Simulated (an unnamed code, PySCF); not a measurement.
# CrN2H4O2: results and run times by method

CrN2H4O2 (SMILES [NH2][Cr]([NH2])(=[O])=[O]) has 9 atoms, and is taken here as neutral and with spin multiplicity 1. A run at the CCSD(T)/def2-TZVPP level (244 basis functions) finished in 7.7 min in the unnamed code, on 4 threads of an Arm Neoverse V1.

Neighbour distances: Cr–O 1.55 Å, Cr–N 1.80 Å, N–H 1.01 Å. Single points, run with the unnamed code. Each run used 4 threads of an Arm Neoverse V1.

| Method | Basis | Energy (hartree) | Correlation energy (hartree) | HOMO–LUMO gap (eV) | Dipole (D) | Wall time | Notes |
| --- | --- | --- | --- | --- | --- | --- | --- |
| LDA | def2-TZVPP (244 functions) | −1302.88493 | – | 2.29 | – | 1.5 s |  |
| revPBE-D4 | def2-TZVPP (244 functions) | −1306.91850 | – | 2.34 | – | 2.3 s |  |
| B97M-V | def2-TZVPP (244 functions) | −1306.71110 | – | 2.64 | – | 10 s |  |
| r²SCAN-D4 | def2-TZVPP (244 functions) | −1306.89993 | – | 2.58 | 3.03 | 5.5 s | also forces |
| HSE06-D4 | def2-TZVPP (244 functions) | −1306.47263 | – | 3.72 | – | 3.6 s |  |
| PBE0-D4 | def2-TZVPP (244 functions) | −1306.49202 | – | 4.50 | – | 3.1 s |  |
| r²SCAN0-D4 | def2-TZVPP (244 functions) | −1306.73781 | – | 4.70 | – | 6.0 s |  |
| B2PLYP | def2-TZVPP (244 functions) | −1306.73084 | – | – | – | 9.5 s | 9 frozen orbitals |
| MP2 | pcseg-2 (232 functions) | −1305.93647 | −1.82511 | – | – | 26 s | 9 frozen orbitals; also forces |
| RPA@PBE | def2-TZVPP (244 functions) | −1306.45639 | −2.43934 | – | – | 7.5 s | 9 frozen orbitals |
| CCSD(T) | def2-TZVPP (244 functions) | −1305.87775 | −1.75456 | – | – | 7.7 min | 9 frozen orbitals |

On like hardware and at like settings, B2PLYP/def2-TZVPP took about 6.3 times as long as LDA/def2-TZVPP, RPA@PBE/def2-TZVPP about 5.0 times and CCSD(T)/def2-TZVPP about 310 times. No ratio to LDA/def2-TZVPP is drawn for r²SCAN-D4/def2-TZVPP or MP2/pcseg-2, since the runs differ in settings.

Another geometry was used too. Neighbour distances: Cr–O 1.54 Å, Cr–N 1.78 Å, N–H 1.01 Å. Single points, run with the unnamed code. Hardware for each run: one NVIDIA H100 GPU and 1 thread of an AMD EPYC 7R13 (Zen 3).

| Method | Basis | Energy (hartree) | Correlation energy (hartree) | Wall time | Notes |
| --- | --- | --- | --- | --- | --- |
| PBE | def2-TZVP (193 functions) | −1306.55927 | – | 2.2 s | unrestricted |
| r²SCAN | def2-TZVP (193 functions) | −1306.88879 | – | 2.7 s | unrestricted |
| PBE0 | def2-TZVP (193 functions) | −1306.47726 | – | 2.7 s | unrestricted |
| B2PLYP | def2-TZVP (193 functions) | −1306.60111 | – | 12 s | 13 frozen orbitals; unrestricted |
| CCSD(T) | def2-TZVPP (244 functions) | −1305.54404 | −1.41969 | 34 s | 13 frozen orbitals |

No ratio to PBE/def2-TZVP is drawn for the higher levels, because of different settings or searches for a lower state.

Another geometry was used too. Neighbour distances: Cr–O 1.55 Å, Cr–N 1.82 Å, N–H 1.02 Å. Single point, computed with PySCF 2.14.0. Settings: cc-pVDZ (119 functions). G₀W₀@PBE result: HOMO–LUMO gap 7.35 eV.

The GW gap is that between quasiparticle levels.

The CCSD(T)/def2-TZVPP (CPU) run was launched with `dft run in.yaml --threads 4 --pin off --events-out ev --progress --plain --max-ram 10444MiB`.

Each time is the wall time of a single run on a host shared with other jobs, which makes it rough. Other jobs may have used the GPU too. The times of the unnamed code are those of a development build of December 2026. Unless noted, its times include a search for a lower state from other starts. Results belong to these settings; their convergence is not shown here.
